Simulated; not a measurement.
What HF and r²SCAN cost for C4H5B2Cl

C4H5B2Cl (SMILES BC1=CBC(Cl)=C1) has 12 atoms, and is taken here as neutral and with spin multiplicity 1. A run at the r²SCAN-D4/def2-SVP level (127 basis functions) took 1.5 s, on 2 threads of an Intel Xeon 6975P-C (Granite Rapids).

Neighbour distances include: C–Cl 1.72 Å, C–C 1.34 to 1.50 Å, B–C 1.54 to 1.57 Å, C–H 1.08 Å. Single points, run with an electronic-structure code. Each one ran with 2 threads of an Intel Xeon 6975P-C (Granite Rapids).

Method     Basis                     Energy (hartree)  HOMO–LUMO gap (eV)  Wall time  Notes
r²SCAN-D4  def2-SVP (127 functions)  −664.78582        1.24                1.5 s      no search from other starts
HF         STO-3G (44 functions)     −655.77472        –                   0.22 s

No cost ratio is given, since the runs differ in settings.

The r²SCAN-D4/def2-SVP run was launched with:
    dft run input.yaml --threads 2 --pin off --max-ram 5220MiB --events-out events.jsonl --progress --plain --runs-dir runs

Each time is the wall time of a single run on a shared host, where other jobs can slow it. The program was a development build of December 2026, and later builds may differ in speed. Unless noted, its times include a search for a lower state from other starts. The results hold for the settings shown, and need not be converged.
